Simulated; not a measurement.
# What HF and r²SCAN cost for C5H5BN2

C5H5BN2 (SMILES N#CC1=CC(N)=CB1) has 13 atoms, and is taken here as neutral and with spin multiplicity 1. A run at the r²SCAN-D4/def2-SVP level (137 basis functions) needed 2.5 s, on 2 threads of an Arm Neoverse V2. Every run below took under ten seconds.

Neighbour distances include: C–N 1.15 to 1.35 Å, C–C 1.34 to 1.48 Å, B–C 1.51 to 1.62 Å, N–H 1.00 Å. Single points, computed with an electronic-structure code. Hardware for each run: 2 threads of an Arm Neoverse V2.

| Method | Basis | Energy (hartree) | HOMO–LUMO gap (eV) | Wall time | Notes |
| --- | --- | --- | --- | --- | --- |
| r²SCAN-D4 | def2-SVP (137 functions) | −327.40613 | 1.75 | 2.5 s | no search from other starts |
| HF | STO-3G (45 functions) | −321.70000 | – | 0.22 s |  |

No ratio is drawn from the two times, since the runs differ in settings.

The r²SCAN-D4/def2-SVP run was launched with `dft run input.yaml --threads 2 --pin off --max-ram 5220MiB --events-out events.jsonl --progress --plain --runs-dir runs`.

Each time is the wall time of a single run on a host shared with other jobs, which makes it rough. The program was a development build of December 2026, and later builds may differ in speed. Unless noted, its times include a search for a lower state from other starts. The results hold for the settings shown, and need not be converged.
